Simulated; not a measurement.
# Timings for ScRh: PBE and r²SCAN

The system is a crystal of composition ScRh. A relaxation of cell and atoms at the r²SCAN level (2 atoms, 18×18×18 k mesh) finished in 63 s, on 1 thread of an Arm Neoverse V1. Every run below took under five minutes.

Starting cell: 2 atoms, space group Pm-3m, edges of 3.217 Å, angles of 90°, 16.65 Å³ per atom. Relaxations of cell and atoms, run with an electronic-structure code. Settings: an 18×18×18 k mesh; no spin polarisation.
- PBE (plane waves to 420 eV with PAW): 23 s on 1 thread of an Intel Xeon Platinum 8559C (Emerald Rapids); relaxed volume 16.84 Å³/atom, no gap
- r²SCAN (plane waves to 500 eV with PAW): 63 s on 1 thread of an Arm Neoverse V1; relaxed volume 16.54 Å³/atom, no gap

No cost ratio is given, since the runs differ in hardware and settings.

The r²SCAN run was launched with `dft run input.yaml --threads 1 --pin off --max-ram 2560MiB --backend cpu --events-out ev --progress --plain --runs-dir out`.

Times are wall-clock times, each measured once on a host shared with other jobs, which makes it rough. The program was a development build of December 2026, and later builds may differ in speed. The results hold for the settings shown, and need not be converged.
